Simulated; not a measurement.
# What LDA and PBE0 cost for C3H12AlNSi

C3H12AlNSi (SMILES [CH3][Al]([NH2])[SiH](C)C) has 18 atoms, and is taken here as neutral and with spin multiplicity 1. A geometry optimisation at the PBE0-D4/STO-3G level (50 basis functions) needed 38 s, on 1 thread of an Intel Xeon Platinum 8488C (Sapphire Rapids).

Neighbour distances at the start include: Al–Si 2.30 Å, Al–N 1.88 Å, Si–C 1.89 to 1.94 Å, Al–C 1.93 Å. Geometry optimisations, run with an electronic-structure code. Settings: STO-3G (50 functions).

| Method | Energy (hartree) | Dipole (D) | Wall time | Hardware | Notes |
| --- | --- | --- | --- | --- | --- |
| LDA | −695.97264 | 1.57 | 17 s | 1 thread, Intel Xeon 6975P-C (Granite Rapids) | no search from other starts |
| PBE0-D4 | −699.48324 | 1.42 | 38 s | 1 thread, Intel Xeon Platinum 8488C (Sapphire Rapids) |  |

No cost ratio is given, since the runs differ in hardware and settings.

The PBE0-D4 run was launched with `dft run input.yaml --threads 1 --pin off --max-ram 2048MiB --backend cpu --events-out ev --progress --plain --runs-dir out`.

Each time is the wall time of a single run on a shared host, where other jobs can slow it. The times of the program are those of a development build of December 2026. Unless noted, its times include a search for a lower state from other starts. Results belong to these settings; their convergence is not shown here.
